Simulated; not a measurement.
# How long does B3LYP take for CH2NO?

CH2NO has 5 atoms, and is taken here with a charge of −1 and with spin multiplicity 1. A geometry optimisation at the B3LYP-D4/def2-SVP level (52 basis functions) finished in 9.6 s, on 1 thread of an Arm Neoverse V1.

Neighbour distances at the start: C–O 1.27 Å, C–N 1.49 Å, N–H 1.02 to 1.03 Å. Geometry optimisations, computed with an electronic-structure code.
- B3LYP-D4 (def2-SVP, 52 functions): 9.6 s on 1 thread of an Arm Neoverse V1; energy −169.10721 hartree
- CAM-B3LYP (6-31G*, 49 functions): 29 s on 1 thread of an Intel Xeon at 2.5 GHz (Skylake/Cascade Lake); energy −169.14336 hartree

No cost ratio is given, since the runs differ in hardware and settings.

The B3LYP-D4/def2-SVP run was launched with `dft run input.yaml --threads 1 --pin off --max-ram 2048MiB --backend cpu --events-out ev --progress --plain --runs-dir out`.

Times are wall-clock times, each measured once on a host shared with other jobs, which makes it rough. The times of the program are those of a development build of December 2026. Unless noted, its times include a search for a lower state from other starts. The results hold for the settings shown, and need not be converged.
